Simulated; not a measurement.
# What PBE and CCSDT(Q) cost for SiAsH2

SiAsH2 has 4 atoms, and is taken here with a charge of +1 and with spin multiplicity 3, which need not be its ground state. A run at the CCSDT(Q)/cc-pVDZ level (55 basis functions) needed 31 s, on 1 thread of an Arm Neoverse V1. Every run below took under a minute.

Neighbour distances: Si–As 2.42 Å, As–H 1.53 Å. Single points, run with an electronic-structure code. Each one ran with 1 thread of an Arm Neoverse V1.

| Method | Basis | Energy (hartree) | Correlation energy (hartree) | Wall time | Notes |
| --- | --- | --- | --- | --- | --- |
| PBE | cc-pVDZ (55 functions) | −2525.65436 | – | 4.2 s | unrestricted |
| r²SCAN | cc-pVDZ (55 functions) | −2526.09839 | – | 12 s | unrestricted |
| HF | cc-pVDZ (55 functions) | −2523.91734 | – | 2.7 s | unrestricted |
| B3LYP | cc-pVDZ (55 functions) | −2526.20245 | – | 3.9 s | unrestricted |
| PBE0 | cc-pVDZ (55 functions) | −2525.74525 | – | 4.2 s | unrestricted |
| ωB97M-V | cc-pVDZ (55 functions) | −2525.98803 | – | 23 s | unrestricted |
| PBE-QIDH | cc-pVDZ (55 functions) | −2525.26592 | – | 5.5 s | 19 frozen orbitals; unrestricted |
| RPA@PBE | cc-pVDZ (55 functions) | −2524.20805 | −0.31954 | 8.0 s | 19 frozen orbitals; unrestricted |
| SC-NEVPT2(2,8) | cc-pVDZ (55 functions) | −2524.06229 | – | 20 s | frozen core; restricted open-shell |
| CCSD(T) | cc-pVDZ (55 functions) | −2524.11066 | −0.19332 | 11 s | 19 frozen orbitals; unrestricted |
| CCSDT | STO-3G (29 functions) | −2495.87211 | −0.08019 | 2.7 s | 19 frozen orbitals; restricted open-shell; also forces |
| CCSDT(Q) | cc-pVDZ (55 functions) | −2524.11247 | −0.19513 | 31 s | 19 frozen orbitals; unrestricted |

No ratio to PBE/cc-pVDZ is drawn for the higher levels, because of different settings or searches for a lower state. CCSDT(Q)/cc-pVDZ lies 1.81 millihartree below CCSD(T)/cc-pVDZ.

Another geometry was used too. Neighbour distances: Si–As 2.33 Å, As–H 1.52 Å. Single points, computed with an electronic-structure code. Settings: cc-pVDZ (55 functions); unrestricted. Each run used 1 thread of an Intel Xeon 6975P-C (Granite Rapids).

| Method | Energy (hartree) | Correlation energy (hartree) | Wall time | Notes |
| --- | --- | --- | --- | --- |
| PBE | −2525.65393 | – | 2.2 s |  |
| MP2 | −2524.06279 | −0.14718 | 2.0 s | 19 frozen orbitals |

No ratio is drawn from the two times, because of searches for a lower state.

The CCSDT(Q)/cc-pVDZ run was launched with `dft run in.yaml --threads 1 --pin off --events-out ev --progress --plain --max-ram 2393MiB`.

Each time is the wall time of a single run on a shared host, where other jobs can slow it. The program was a development build of December 2026, and later builds may differ in speed. Unless noted, its times include a search for a lower state from other starts. The results hold for the settings shown, and need not be converged.
